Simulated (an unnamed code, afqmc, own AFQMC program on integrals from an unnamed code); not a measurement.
The cost of calculations on MgSe

MgSe has 2 atoms, and is taken here with a charge of +1 and with spin multiplicity 2. A run at the full CI/cc-pVDZ level (45 basis functions) took 2.9 min in the unnamed code, on 1 thread of an Arm Neoverse V1.

Neighbour distances: Mg–Se 2.37 Å. The geometry need not be a minimum. Single points, computed with the unnamed code. Hardware for each run: 1 thread of an Arm Neoverse V1.

Method         Basis                      Energy (hartree)  Correlation energy (hartree)  Wall time  Notes
PBE            cc-pVDZ (45 functions)     −2600.83478       –                             9.5 s      unrestricted
revPBE         cc-pVDZ (45 functions)     −2601.07998       –                             7.0 s      unrestricted
r²SCAN         cc-pVDZ (45 functions)     −2601.28005       –                             13 s       unrestricted
HF             cc-pVDZ (45 functions)     −2599.18692       –                             1.9 s      unrestricted
B3LYP          cc-pVDZ (45 functions)     −2601.37399       –                             3.2 s      unrestricted
HSE06          cc-pVDZ (45 functions)     −2600.92871       –                             7.0 s      unrestricted
PBE0           cc-pVDZ (45 functions)     −2600.93051       –                             2.6 s      unrestricted
PBE-QIDH       cc-pVDZ (45 functions)     −2600.46471       –                             4.0 s      19 frozen orbitals; unrestricted
MP2            cc-pVDZ (45 functions)     −2599.28930       −0.10238                      1.4 s      19 frozen orbitals; unrestricted; no search from other starts; also forces
RPA@PBE        cc-pVDZ (45 functions)     −2599.36746       −0.19810                      11 s       19 frozen orbitals; unrestricted
MRCISD+Q(3,3)  cc-pVDZ (45 functions)     −2599.31057       –                             3.0 s      frozen core; restricted open-shell
CCSD(T)        cc-pVDZ (45 functions)     −2599.30979       −0.12287                      13 s       19 frozen orbitals; unrestricted
CCSD(T)        def2-TZVPP (80 functions)  −2599.37779       −0.16075                      31 s       19 frozen orbitals; unrestricted
CCSDT          def2-SVP (50 functions)    −2598.97188       −0.12575                      10 s       19 frozen orbitals; unrestricted
CCSDT(Q)       cc-pVDZ (45 functions)     −2599.31082       −0.12390                      19 s       19 frozen orbitals; unrestricted
full CI        cc-pVDZ (45 functions)     −2599.31071       –                             2.9 min    19 frozen orbitals; restricted open-shell

No ratio to PBE/cc-pVDZ is drawn for the higher levels, because of different settings or searches for a lower state. CCSDT(Q)/cc-pVDZ lies 1.03 millihartree below CCSD(T)/cc-pVDZ.

The geometry is the same as above. Single point, computed with afqmc (an in-house AFQMC program). Settings: cc-pVDZ (45 functions); unrestricted; 7 correlated electrons; integrals made beforehand. AFQMC/HF (phaseless, with the HF trial state; statistical error 1.58 millihartree) result: energy −2599.31264 hartree.

The full CI/cc-pVDZ run was launched with:
    dft run in.yaml --threads 1 --pin off --events-out ev --progress --plain --max-ram 2393MiB

Times are wall-clock times, each measured once on a host shared with other jobs, which makes it rough. The unnamed code was a development build of December 2026, and later builds may differ in speed. Unless noted, its times include a search for a lower state from other starts. Results belong to these settings; their convergence is not shown here.
